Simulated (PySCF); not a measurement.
What r²SCAN and PBE0 cost for C2H6ClSi2

C2H6ClSi2 (SMILES Cl[SiH-][SiH]1CC1) has 11 atoms, and is taken here with a charge of −1 and with spin multiplicity 1. A run at the PBE0/pcseg-1 level (112 basis functions) finished in 1.9 min in PySCF, on 1 thread of an Intel Xeon at 2.7 GHz.

Neighbour distances include: Si–Cl 2.25 Å, Si–Si 2.24 Å, Si–C 1.90 Å, C–C 1.51 Å. Single points with forces, run with PySCF 2.14.0. Each run used 1 thread of an Intel Xeon at 2.7 GHz.

Method  Basis                      Energy (hartree)  HOMO–LUMO gap (eV)  Wall time  Notes
r²SCAN  def2-SVPD (163 functions)  −1118.54647       3.25                3.5 min
HF      def2-SVP (112 functions)   −1116.20156       10.19               14 s
B3LYP   6-31G* (99 functions)      −1119.03815       4.45                70 s       Cartesian functions
M06-2X  def2-SVPD (163 functions)  −1118.58854       6.04                2.7 min
PBE0    pcseg-1 (112 functions)    −1118.49431       4.62                1.9 min

At the same numerical settings on the same kind of machine, M06-2X/def2-SVPD took about 0.78 times as long as r²SCAN/def2-SVPD. A ratio under one can come from fewer iterations or a quieter host. No ratio to r²SCAN/def2-SVPD is drawn for B3LYP/6-31G* or PBE0/pcseg-1, since the runs differ in settings.

The PBE0/pcseg-1 run was launched with:
    OMP_NUM_THREADS=1 python run.py

Times are wall-clock times, each measured once on a host shared with other jobs, which makes it rough. The results hold for the settings shown, and need not be converged.
